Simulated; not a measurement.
# How long does r²SCAN take for AlGeHBrF?

AlGeHBrF has 5 atoms, and is taken here with a charge of +1 and with spin multiplicity 2. A run at the r²SCAN-D4/def2-SVP level (101 basis functions) finished in 2.4 s, on 2 threads of an Intel Xeon Platinum 8375C (Ice Lake).

Neighbour distances: Ge–Br 2.70 Å, Al–Br 2.40 Å, Al–F 1.67 Å, Ge–H 1.62 Å. Single points, run with an electronic-structure code. Settings: unrestricted. Hardware for each run: 2 threads of an Intel Xeon Platinum 8375C (Ice Lake).
- r²SCAN-D4 (def2-SVP, 101 functions; no search from other starts): 2.4 s; energy −4993.02138 hartree
- HF (STO-3G, 51 functions): 1.0 s; energy −4933.94374 hartree

No ratio is drawn from the two times, since the runs differ in settings.

The r²SCAN-D4/def2-SVP run was launched with `dft run input.yaml --threads 2 --pin off --max-ram 4350MiB --events-out events.jsonl --progress --plain --runs-dir runs`.

Times are wall-clock times, each measured once on a host shared with other jobs, which makes it rough. The times of the program are those of a development build of December 2026. Unless noted, its times include a search for a lower state from other starts. Results belong to these settings; their convergence is not shown here.
